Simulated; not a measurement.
# Ba4Hg2: results and run times by method

The system is a slab of composition Ba4Hg2. A run at the r²SCAN level (6 atoms, 8×8×1 k mesh) needed 53 s, on 2 threads of an Intel Xeon Platinum 8259CL (Cascade Lake). Every run below took under a minute.

Cell: 6 atoms, edges of 4.182, 4.182 and 26.338 Å, angles of 90°. Single points with forces and stress, run with an electronic-structure code. Settings: an 8×8×1 k mesh; no spin polarisation. Each one ran with 2 threads of an Intel Xeon Platinum 8259CL (Cascade Lake).

| Method | Basis | Gap (eV) | Largest force (eV/Å) | Wall time | Notes |
| --- | --- | --- | --- | --- | --- |
| PBE-D3(BJ) | PAW, 420 eV | none | 0.054 | 15 s |  |
| r²SCAN | PAW, 500 eV | none | 0.182 | 53 s | also fields on a grid |

No ratio is drawn from the two times, since the runs differ in settings.

The r²SCAN run was launched with `dft run input.yaml --threads 2 --pin off --max-ram 5632MiB --backend cpu --events-out ev --progress --plain --runs-dir out`.

Times are wall-clock times, each measured once on a shared host, where other jobs can slow it. The program was a development build of December 2026, and later builds may differ in speed. Results belong to these settings; their convergence is not shown here.
